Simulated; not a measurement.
# Timings for BP: PBE, CCSD(T) and more

BP has 2 atoms, and is taken here as neutral and with spin multiplicity 5, which need not be its ground state. A run at the CCSD(T)/def2-QZVPP level (127 basis functions) took 5.5 s, on 4 threads of an Arm Neoverse V2. Every run below took under a minute.

Neighbour distances: B–P 1.74 Å. Single points, run with an electronic-structure code.

| Method | Basis | Energy (hartree) | Correlation energy (hartree) | Dipole (D) | Wall time | Hardware | Notes |
| --- | --- | --- | --- | --- | --- | --- | --- |
| PBE | 6-31G (22 functions) | −365.68336 | – | – | 0.58 s | 1 thread, Arm Neoverse V2 | unrestricted |
| r²SCAN | 6-31G (22 functions) | −365.84696 | – | 0.20 | 1.4 s | 1 thread, Arm Neoverse V2 | unrestricted; also forces |
| HF | 6-31G (22 functions) | −365.17999 | – | – | 0.15 s | 1 thread, Arm Neoverse V2 | unrestricted |
| B3LYP | 6-31G (22 functions) | −365.90048 | – | – | 0.51 s | 1 thread, Arm Neoverse V2 | unrestricted |
| CAM-B3LYP | 6-31G (22 functions) | −365.86619 | – | – | 0.60 s | 1 thread, Arm Neoverse V2 | unrestricted |
| r²SCANh | 6-31G (22 functions) | −365.84609 | – | – | 1.4 s | 1 thread, Arm Neoverse V2 | unrestricted |
| B2PLYP | 6-31G (22 functions) | −365.69939 | – | – | 0.57 s | 1 thread, Arm Neoverse V2 | 6 frozen orbitals; unrestricted |
| MP2 | 6-31++G** (42 functions) | −365.31688 | −0.10132 | – | 0.45 s | 1 thread, Arm Neoverse V2 | 6 frozen orbitals; unrestricted; also forces |
| RPA@PBE | 6-31G (22 functions) | −365.28857 | −0.11838 | – | 0.66 s | 1 thread, Arm Neoverse V2 | 6 frozen orbitals; unrestricted |
| CCSD(T) | 6-31G (22 functions) | −365.23867 | −0.05868 | – | 0.66 s | 1 thread, Arm Neoverse V2 | 6 frozen orbitals; unrestricted; also forces |
| CCSD(T) | def2-QZVPP (127 functions) | −365.44166 | −0.18407 | – | 5.5 s | 4 threads, Arm Neoverse V2 | 6 frozen orbitals; unrestricted |
| CCSDT | 6-31G (22 functions) | −365.23912 | −0.06120 | – | 2.2 s | 1 thread, Arm Neoverse V2 | 6 frozen orbitals; restricted open-shell; also forces |
| CCSDT(Q) | 6-31G (22 functions) | −365.23916 | −0.05917 | – | 1.8 s | 1 thread, Arm Neoverse V2 | 6 frozen orbitals; unrestricted |
| CCSDTQ | 6-31G (22 functions) | −365.23916 | −0.05917 | – | 12 s | 1 thread, Arm Neoverse V2 | 6 frozen orbitals; unrestricted |
| full CI | 6-31G (22 functions) | −365.23915 | – | – | 3.9 s | 1 thread, Arm Neoverse V2 | 6 frozen orbitals; restricted open-shell |

No ratio to PBE/6-31G is drawn for the higher levels, because of different hardware or settings or searches for a lower state. CCSDTQ/6-31G lies 0.49 millihartree below CCSD(T)/6-31G.

The CCSD(T)/def2-QZVPP run was launched with `dft run in.yaml --threads 4 --pin off --events-out ev --progress --plain --max-ram 9574MiB`.

Each time is the wall time of a single run on a host shared with other jobs, which makes it rough. The times of the program are those of a development build of December 2026. Unless noted, its times include a search for a lower state from other starts. The results hold for the settings shown, and need not be converged.
